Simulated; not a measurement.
# Si3H5O at 3 levels of theory: results, times and hardware

Si3H5O has 9 atoms, and is taken here as neutral and with spin multiplicity 2. A run at the CCSD(T)/def2-SVP level (93 basis functions) took 6.6 s, on 2 threads of an Intel Xeon 6975P-C (Granite Rapids).

Neighbour distances: Si–Si 2.36 to 2.75 Å, Si–O 1.70 Å, Si–H 1.49 to 1.50 Å. Single points, run with an electronic-structure code. Settings: unrestricted. Each run used 2 threads of an Intel Xeon 6975P-C (Granite Rapids).
- PBE0 (def2-TZVPD, 214 functions; also forces): 6.3 s; energy −946.33627 hartree, dipole 1.18 D
- MP2 (def2-TZVPP, 227 functions; 16 frozen orbitals): 4.2 s; energy −945.23380 hartree, correlation energy −0.57302 hartree
- CCSD(T) (def2-SVP, 93 functions; 16 frozen orbitals): 6.6 s; energy −944.76718 hartree, correlation energy −0.51956 hartree

No ratio to PBE0/def2-TZVPD is drawn for MP2/def2-TZVPP or CCSD(T)/def2-SVP, since the runs differ in settings.

The CCSD(T)/def2-SVP run was launched with `dft run input.yaml --threads 2 --pin off --max-ram 4350MiB --events-out events.jsonl --progress --plain --runs-dir runs`.

Times are wall-clock times, each measured once on a shared host, where other jobs can slow it. The times of the program are those of a development build of December 2026. Unless noted, its times include a search for a lower state from other starts. The results hold for the settings shown, and need not be converged.
